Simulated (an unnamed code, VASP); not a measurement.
# Pb4SnS5 at 2 levels of theory: results, times and hardware

The system is a crystal of composition Pb4SnS5. A relaxation of cell and atoms at the r²SCAN+rVV10 level (10 atoms, 6×6×6 k mesh) finished in 5.6 min in the unnamed code, on 4 threads of an Intel Xeon at 2.7 GHz.

Starting cell: 10 atoms, space group R3m, edges of 13.117 Å, angles of 21.7°, 27.10 Å³ per atom. Relaxation of cell and atoms, computed with the unnamed code. Further output: fields on a grid. Settings: plane waves to 500 eV with PAW; a 6×6×6 k mesh; no spin polarisation. r²SCAN+rVV10 took 5.6 min on 4 threads of an Intel Xeon at 2.7 GHz. Result: relaxed volume 27.42 Å³/atom, gap 1.31 eV.

The cell is the same as at the start above. Single point with forces and stress, computed with VASP 6.6.1. Settings: plane waves to 500 eV with PAW (Pb_d, S, Sn_d); a 6×6×6 k mesh; no spin polarisation; PBEsol. Result: gap 1.06 eV, pressure 0.0 GPa, largest force 0.006 eV/Å.

The r²SCAN+rVV10 run was launched with `dft run input.yaml --threads 4 --pin off --max-ram 4608MiB --backend cpu --events-out ev --progress --plain --runs-dir out`.

Each time is the wall time of a single run on a host shared with other jobs, which makes it rough. The unnamed code was a development build of December 2026, and later builds may differ in speed. Gaps are read on the k mesh, which can miss the band edges. Results belong to these settings; their convergence is not shown here.
